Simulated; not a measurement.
# Timings for ZnNH4OCl: PBE and PBE0

ZnNH4OCl has 8 atoms, and is taken here as neutral and with spin multiplicity 1. A geometry optimisation at the PBE0-D4/def2-SVP level (97 basis functions) took 51 s, on 2 threads of an Arm Neoverse N1. Every run below took under a minute.

Neighbour distances at the start: Zn–Cl 2.11 Å, Zn–N 1.90 Å, O–H 0.96 to 0.99 Å, N–H 1.02 Å. No bond of normal length joins ZnNH2Cl and H2O, which come within 2.25 Å. Geometry optimisation, run with an electronic-structure code. Settings: def2-SVP (97 functions). PBE0-D4 took 51 s on 2 threads of an Arm Neoverse N1. Result: energy −2371.01157 hartree, dipole 3.63 D.

Neighbour distances at the start: Zn–Cl 2.11 Å, Zn–N 1.89 Å, O–H 0.97 to 1.00 Å, N–H 1.02 Å. No bond of normal length joins ZnNH2Cl and H2O, which come within 2.25 Å. Geometry optimisation, computed with an electronic-structure code. Settings: def2-SVP (97 functions). PBE-D4 took 29 s on 2 threads of an Arm Neoverse V1. Result: energy −2370.93840 hartree, dipole 3.44 D.

The PBE0-D4 run was launched with `dft run input.yaml --threads 2 --pin off --max-ram 3072MiB --backend cpu --events-out ev --progress --plain --runs-dir out`.

Times are wall-clock times, each measured once on a host shared with other jobs, which makes it rough. The program was a development build of December 2026, and later builds may differ in speed. Unless noted, its times include a search for a lower state from other starts. The results hold for the settings shown, and need not be converged.
